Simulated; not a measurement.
How long does CCSD(T) take for CHClNOSi?

CHClNOSi (SMILES O=C=N[SiH]Cl) has 6 atoms, and is taken here as neutral and with spin multiplicity 2. A run at the CCSD(T)/def2-TZVPP level (191 basis functions) needed 64 s, on 4 threads of an Intel Xeon Platinum 8581C (Emerald Rapids). Every run below took under five minutes.

Neighbour distances include: Si–Cl 2.05 Å, Si–N 1.70 Å, C–O 1.16 Å, C–N 1.20 Å. Single points, run with an electronic-structure code. Settings: unrestricted. Each run used 4 threads of an Intel Xeon Platinum 8581C (Emerald Rapids).

Method     Basis                       Energy (hartree)  Correlation energy (hartree)  Dipole (D)  Wall time  Notes
BLYP-D4    def2-TZVPP (191 functions)  −918.50306        –                             –           1.1 s
revPBE-D4  def2-TZVPP (191 functions)  −918.34616        –                             –           1.2 s
B97M-V     def2-TZVPP (191 functions)  −918.29398        –                             –           3.9 s
r²SCAN-D4  def2-TZVPP (191 functions)  −918.38184        –                             1.37        2.6 s      also forces
BHLYP-D4   def2-TZVPP (191 functions)  −918.43347        –                             –           1.9 s
HSE06-D4   def2-TZVPP (191 functions)  −918.04088        –                             –           2.1 s
PBE0-D4    def2-TZVPP (191 functions)  −918.06284        –                             –           2.0 s
B2PLYP     def2-TZVPP (191 functions)  −918.15188        –                             –           2.6 s      13 frozen orbitals
MP2        def2-QZVPP (341 functions)  −917.29623        −0.91193                      –           8.0 s      13 frozen orbitals
RPA@PBE    def2-TZVPP (191 functions)  −917.62481        −1.33773                      –           2.8 s      13 frozen orbitals
CCSD(T)    def2-TZVPP (191 functions)  −917.25987        −0.90459                      –           64 s       13 frozen orbitals

No ratio to BLYP-D4/def2-TZVPP is drawn for the higher levels, because of different settings or searches for a lower state.

The CCSD(T)/def2-TZVPP run was launched with:
    dft run in.yaml --threads 4 --pin off --events-out ev --progress --plain --max-ram 10444MiB

Times are wall-clock times, each measured once on a shared host, where other jobs can slow it. The program was a development build of December 2026, and later builds may differ in speed. Unless noted, its times include a search for a lower state from other starts. Results belong to these settings; their convergence is not shown here.
